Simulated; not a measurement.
# The cost of calculations on C4H4Cl2O

C4H4Cl2O (SMILES C=C1OCC1(Cl)Cl) has 11 atoms, and is taken here as neutral and with spin multiplicity 1. A run at the r²SCAN-D4/def2-SVP level (126 basis functions) needed 2.9 s, on 2 threads of an Intel Xeon at 2.7 GHz.

Neighbour distances: C–Cl 1.77 Å, C–O 1.38 to 1.43 Å, C–C 1.32 to 1.53 Å, C–H 1.07 to 1.09 Å. Single points, run with an electronic-structure code. Each run used 2 threads of an Intel Xeon at 2.7 GHz.
- r²SCAN-D4 (def2-SVP, 126 functions; no search from other starts): 2.9 s; energy −1149.74455 hartree
- HF (STO-3G, 47 functions): 0.51 s; energy −1134.88810 hartree

No ratio is drawn from the two times, since the runs differ in settings.

The r²SCAN-D4/def2-SVP run was launched with `dft run input.yaml --threads 2 --pin off --max-ram 4350MiB --events-out events.jsonl --progress --plain --runs-dir runs`.

Times are wall-clock times, each measured once on a host shared with other jobs, which makes it rough. The program was a development build of December 2026, and later builds may differ in speed. Unless noted, its times include a search for a lower state from other starts. The results hold for the settings shown, and need not be converged.
